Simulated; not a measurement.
# How long does MP2 take for C53H42N2O4?

C53H42N2O4 (SMILES COc1ccc(N(c2ccc(OC)cc2)c2ccc3c(c2)C2(c4ccccc4-c4ccccc42)c2cc(N(c4ccc(OC)cc4)c4ccc(OC)cc4)ccc2-3)cc1) has 101 atoms, and is taken here as neutral and with spin multiplicity 1. A run at the MP2/def2-SVP level (1036 basis functions) finished in 32 s, on one NVIDIA H100 GPU and 10 threads of an AMD EPYC 7R13 (Zen 3), building on an earlier run. Every run below took under a minute.

Neighbour distances: C–O 1.36 to 1.41 Å, C–N 1.41 to 1.42 Å, C–C 1.39 to 1.53 Å, C–H 1.10 to 1.11 Å. Single points, computed with an electronic-structure code. Settings: no search from other starts; started from an earlier run. Each run used one NVIDIA H100 GPU and 10 threads of an AMD EPYC 7R13 (Zen 3).
- PBE-D4 (def2-TZVP, 2081 functions; density fitting): 11 s; energy −2453.30003 hartree, HOMO–LUMO gap 2.07 eV
- r²SCAN-D4 (def2-SVP, 1036 functions; density fitting): 6.0 s; energy −2452.23329 hartree, HOMO–LUMO gap 2.34 eV
- HF (6-31G, 615 functions; density fitting): 3.7 s; energy −2438.82951 hartree, HOMO–LUMO gap 8.85 eV
- B3LYP-D4 (6-31G, 615 functions; density fitting): 4.8 s; energy −2454.93556 hartree, HOMO–LUMO gap 3.52 eV
- PBE0-D4 (def2-TZVP, 2081 functions; density fitting): 16 s; energy −2453.45137 hartree, HOMO–LUMO gap 3.64 eV
- MP2 (def2-SVP, 1036 functions; 59 frozen orbitals): 32 s; energy −2445.96127 hartree, correlation energy −8.00222 hartree

No ratio to PBE-D4/def2-TZVP is drawn for the higher levels, because of different settings or a start from an earlier run.

The MP2/def2-SVP run was launched with `dft run in.yaml --threads 10 --pin off --events-out ev --progress --plain --max-ram 110592MiB --backend cuda --devices 0, --max-vram 75GiB`.

Times are wall-clock times, each measured once on a host shared with other jobs, which makes it rough. The program was a development build of December 2026, and later builds may differ in speed. The results hold for the settings shown, and need not be converged.
